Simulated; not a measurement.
# What r²SCAN and CCSD(T) cost for C4H6F2O3

C4H6F2O3 (SMILES CC(F)OC(=O)OCF) has 15 atoms, and is taken here as neutral and with spin multiplicity 1. A run at the CCSD(T)/def2-SVP level (156 basis functions) took 75 s, on 4 threads of an Arm Neoverse V2.

Neighbour distances: C–F 1.36 to 1.37 Å, C–O 1.20 to 1.42 Å, C–C 1.51 Å, C–H 1.10 Å. Single points, run with an electronic-structure code. Each run used 4 threads of an Arm Neoverse V2.

| Method | Basis | Energy (hartree) | Correlation energy (hartree) | Wall time | Notes |
| --- | --- | --- | --- | --- | --- |
| MP2 | def2-TZVPP (363 functions) | −580.54605 | −1.84219 | 11 s | 9 frozen orbitals |
| CCSD(T) | def2-SVP (156 functions) | −579.53594 | −1.53057 | 75 s | 9 frozen orbitals |

No ratio is drawn from the two times, since the runs differ in settings.

Another geometry was used too. Neighbour distances: C–F 1.36 to 1.37 Å, C–O 1.19 to 1.41 Å, C–C 1.51 Å, C–H 1.09 to 1.10 Å. Single point, computed with an electronic-structure code. Settings: def2-SVP (156 functions); no search from other starts. r²SCAN-D4 took 2.1 s on 4 threads of an Arm Neoverse V2. Result: energy −580.68917 hartree.

The CCSD(T)/def2-SVP run was launched with `dft run input.yaml --threads 4 --pin off --max-ram 7830MiB --events-out events.jsonl --progress --plain --runs-dir runs`.

Times are wall-clock times, each measured once on a host shared with other jobs, which makes it rough. The times of the program are those of a development build of December 2026. Unless noted, its times include a search for a lower state from other starts. The results hold for the settings shown, and need not be converged.
